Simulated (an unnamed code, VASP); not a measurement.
# Timings for RuBi: HSE06

The system is a crystal of composition RuBi. A run at the HSE06 level (4 atoms, 3×3×2 k mesh) needed 23 min in VASP, with 1 MPI rank on an AMD EPYC 7R13 (Zen 3).

Cell: 4 atoms, space group P6_3/mmc, edges of 4.078, 4.078 and 5.640 Å, angles of 90°, 90° and 120°, 20.30 Å³ per atom. Single point with forces, stress and fields on a grid, computed with VASP 6.6.1. Settings: plane waves to 400 eV with PAW (Bi_d, Ru_pv); a 3×3×2 k mesh; no spin polarisation. HSE06 took 23 min with 1 MPI rank on an AMD EPYC 7R13 (Zen 3). Result: no gap, pressure 1.9 GPa.

The time of HSE06 includes a first step with PBE, which took 16 s.

Another cell: 4 atoms, space group P6_3/mmc, edges of 4.538, 4.538 and 5.304 Å, angles of 90°, 90° and 120°, 23.65 Å³ per atom. Single point with forces, stress and populations, run with the unnamed code. Settings: all-electron LAPW; an 8×8×5 k mesh; no spin polarisation. LDA result: no gap, pressure 2.3 GPa.

Each step of the HSE06 run was launched with `mpirun -np 1 vasp_std > vasp.out`.

Times are wall-clock times, each measured once on a host shared with other jobs, which makes it rough. The 3×3×2 mesh is coarse, and a denser one would cost more. The results hold for the settings shown, and need not be converged.
